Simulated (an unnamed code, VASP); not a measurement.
What PBE and HSE06 cost for CuSi23HO48

The system is a supercell of composition CuSi23HO48 with a charge of −1 per cell. A run at the HSE06 level (73 atoms, 1×1×1 k mesh) took 3.7 min in the unnamed code, on 8 threads of an Arm Neoverse V2, building on an earlier run.

Cell: 73 atoms, edges of 10.042, 10.042 and 11.019 Å, angles of 90°, 90° and 120°, 13.18 Å³ per atom. Single points with forces, run with the unnamed code. Settings: a 1×1×1 k mesh; spin-polarised; total moment held. Each run used 8 threads of an Arm Neoverse V2.

Method  Basis                         Gap (eV)  Largest force (eV/Å)  Net moment (μB)  Wall time  Notes
PBE     PAW (an earlier set), 420 eV  0.88      0.019                 1.00             4.3 s      started from an earlier run
r²SCAN  PAW (an earlier set), 500 eV  1.71      0.489                 1.00             25 s
HSE06   PAW (an earlier set), 420 eV  4.15      0.766                 1.00             3.7 min    started from an earlier run; also populations, field gradients and analysis of states

No ratio to PBE is drawn for r²SCAN or HSE06, since the runs differ in settings. From PBE to HSE06 the gap goes from 0.88 to 4.15 eV.

The cell is the same as above. Single points with forces, stress and populations, run with VASP 6.6.1. Settings: a 1×1×1 k mesh; spin-polarised; total moment held.

Method  Basis                       Largest force (eV/Å)  Net moment (μB)  Hardware                                              Notes
PBE     PAW (Cu, H, O, Si), 520 eV  0.095                 1.00             1 × NVIDIA H100 + 1 MPI rank, AMD EPYC 7R13 (Zen 3)   also fields on a grid
r²SCAN  PAW (Cu, H, O, Si), 580 eV  0.401                 1.00             1 × NVIDIA H100 + 4 MPI ranks, AMD EPYC 7R13 (Zen 3)

The HSE06 run was launched with:
    dft run input.yaml --threads 8 --pin off --max-ram 19783MiB --backend cpu --events-out ev --progress --plain --runs-dir out

Times are wall-clock times, each measured once on a host shared with other jobs, which makes it rough. The unnamed code was a development build of December 2026, and later builds may differ in speed. With spin, its times can include a search for a lower state. Gaps lie between the cell's highest filled and lowest empty level on the k mesh. The 1×1×1 mesh is coarse, and a denser one would cost more. Results belong to these settings; their convergence is not shown here.
